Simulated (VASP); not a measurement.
# Timings for HfInNSeS: LDA and HSE06

The system is a slab of composition HfInNSeS. A run at the HSE06 level (5 atoms, 6×6×1 k mesh) needed 10 min in VASP, on one NVIDIA H100 GPU and 1 MPI rank on an AMD EPYC 7R13 (Zen 3).

Cell: 5 atoms, edges of 3.556, 3.556 and 35.200 Å, angles of 90°, 90° and 120°. Single points with forces and stress, run with VASP 6.6.1. Settings: plane waves to 520 eV with PAW (Hf_pv, In_d, N, S, Se); a 6×6×1 k mesh; no spin polarisation. Hardware for each run: one NVIDIA H100 GPU and 1 MPI rank on an AMD EPYC 7R13 (Zen 3).
- LDA: 52 s; gap 0.22 eV, largest force 0.021 eV/Å
- HSE06: 10 min; gap 0.47 eV, largest force 0.267 eV/Å

No cost ratio is given, since the runs differ in settings. The gap is 0.25 eV wider with HSE06 than with LDA. The time of HSE06 includes a first step with PBE, which took 73 s.

Each step of the HSE06 run was launched with `mpirun -np 1 vasp_std > vasp.out`.

Times are wall-clock times, each measured once on a shared host, where other jobs can slow it. Other jobs may have used the GPU too. Gaps lie between the cell's highest filled and lowest empty level on the k mesh. The results hold for the settings shown, and need not be converged.
